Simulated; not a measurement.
# What PBE and CCSD(T) cost for C2H9BN2

C2H9BN2 (SMILES CNBCN) has 14 atoms, and is taken here as neutral and with spin multiplicity 1. A run at the CCSD(T)/def2-TZVPP level (281 basis functions) took 3.3 min, on 4 threads of an Arm Neoverse V2. Every run below took under five minutes.

Neighbour distances include: C–N 1.44 to 1.46 Å, B–N 1.39 Å, B–C 1.58 Å, N–H 1.01 Å. Single points, computed with an electronic-structure code. Each one ran with 4 threads of an Arm Neoverse V2.

| Method | Basis | Energy (hartree) | Correlation energy (hartree) | HOMO–LUMO gap (eV) | Dipole (D) | Wall time | Notes |
| --- | --- | --- | --- | --- | --- | --- | --- |
| PBE-D4 | def2-TZVPP (281 functions) | −215.80932 | – | 4.49 | 2.61 | 2.3 s | also forces |
| r²SCAN-D4 | def2-TZVPP (281 functions) | −215.96367 | – | 5.19 | 2.59 | 4.0 s | also forces |
| B3LYP-D4 | def2-TZVPP (281 functions) | −216.12456 | – | 6.44 | 2.59 | 3.8 s | also forces |
| PBE0-D4 | def2-TZVPP (281 functions) | −215.83839 | – | 6.93 | – | 2.2 s |  |
| ωB97X-V | def2-TZVPP (281 functions) | −216.03238 | – | 11.48 | – | 6.5 s |  |
| B2PLYP | def2-TZVPP (281 functions) | −215.90302 | – | – | – | 4.6 s | 5 frozen orbitals |
| MP2 | def2-QZVPP (555 functions) | −215.62124 | −0.93920 | – | – | 24 s | 5 frozen orbitals |
| CCSD(T) | def2-TZVPP (281 functions) | −215.63558 | −0.96424 | – | – | 3.3 min | 5 frozen orbitals |

At the same numerical settings on the same kind of machine, r²SCAN-D4/def2-TZVPP took about 1.7 times as long as PBE-D4/def2-TZVPP, and B3LYP-D4/def2-TZVPP about 1.6 times. No ratio to PBE-D4/def2-TZVPP is drawn for the other higher levels, since the runs differ in settings.

The CCSD(T)/def2-TZVPP run was launched with `dft run in.yaml --threads 4 --pin off --events-out ev --progress --plain --max-ram 10444MiB`.

Each time is the wall time of a single run on a shared host, where other jobs can slow it. The times of the program are those of a development build of December 2026. Unless noted, its times include a search for a lower state from other starts. The results hold for the settings shown, and need not be converged.
